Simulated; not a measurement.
# CH4B2S at 2 levels of theory: results, times and hardware

CH4B2S has 8 atoms, and is taken here as neutral and with spin multiplicity 3, which need not be its ground state. A run at the PBE0/def2-TZVPD level (193 basis functions) finished in 33 s, on 2 threads of an Intel Xeon at 2.5 GHz (Skylake/Cascade Lake).

Neighbour distances include: B–S 1.82 Å, B–C 1.56 Å, B–B 2.01 Å, C–H 1.09 to 1.10 Å. Single point, computed with an electronic-structure code. Settings: def2-TZVPD (193 functions); unrestricted. PBE0 took 33 s on 2 threads of an Intel Xeon at 2.5 GHz (Skylake/Cascade Lake). Result: energy −488.05595 hartree.

Another geometry was used too. Neighbour distances include: B–S 1.79 Å, B–C 1.57 Å, B–B 2.01 Å, C–H 1.09 Å. Single point, run with an electronic-structure code. Settings: def2-SVP (80 functions); unrestricted; no search from other starts. r²SCAN-D4 took 6.3 s on 2 threads of an Intel Xeon at 2.5 GHz (Skylake/Cascade Lake). Result: energy −487.99431 hartree.

The PBE0/def2-TZVPD run was launched with `dft run input.yaml --threads 2 --pin off --max-ram 4350MiB --events-out events.jsonl --progress --plain --runs-dir runs`.

Each time is the wall time of a single run on a host shared with other jobs, which makes it rough. The times of the program are those of a development build of December 2026. Unless noted, its times include a search for a lower state from other starts. Results belong to these settings; their convergence is not shown here.
